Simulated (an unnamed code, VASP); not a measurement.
# What r²SCAN cost for KSnCl3

The system is a crystal of composition KSnCl3. A relaxation of cell and atoms at the r²SCAN+rVV10 level (10 atoms, 4×4×4 k mesh) needed 51 s in the unnamed code, on 2 threads of an AMD EPYC 7R13 (Zen 3).

Starting cell: 10 atoms, space group I4/mcm, edges of 7.654 Å, angles of 121.3°, 121.3° and 87.8°, 31.07 Å³ per atom. Relaxation of cell and atoms, computed with the unnamed code. Settings: plane waves to 500 eV with PAW; a 4×4×4 k mesh; no spin polarisation. r²SCAN+rVV10 took 51 s on 2 threads of an AMD EPYC 7R13 (Zen 3). Result: relaxed volume 31.17 Å³/atom, gap 1.32 eV.

Starting cell: 10 atoms, space group I4/mcm, edges of 7.598 Å, angles of 120.2°, 120.2° and 89.7°, 30.94 Å³ per atom. Relaxation of cell and atoms, run with VASP 6.6.1. Settings: plane waves to 500 eV with PAW (Cl, K_sv, Sn_d); a 4×4×4 k mesh; no spin polarisation; PBEsol. Result: relaxed volume 31.00 Å³/atom, gap 1.01 eV.

The r²SCAN+rVV10 run was launched with `dft run input.yaml --threads 2 --pin off --max-ram 18432MiB --backend cpu --events-out ev --progress --plain --runs-dir out`.

Each time is the wall time of a single run on a shared host, where other jobs can slow it. The times of the unnamed code are those of a development build of December 2026. Gaps are read on the k mesh, which can miss the band edges. The results hold for the settings shown, and need not be converged.
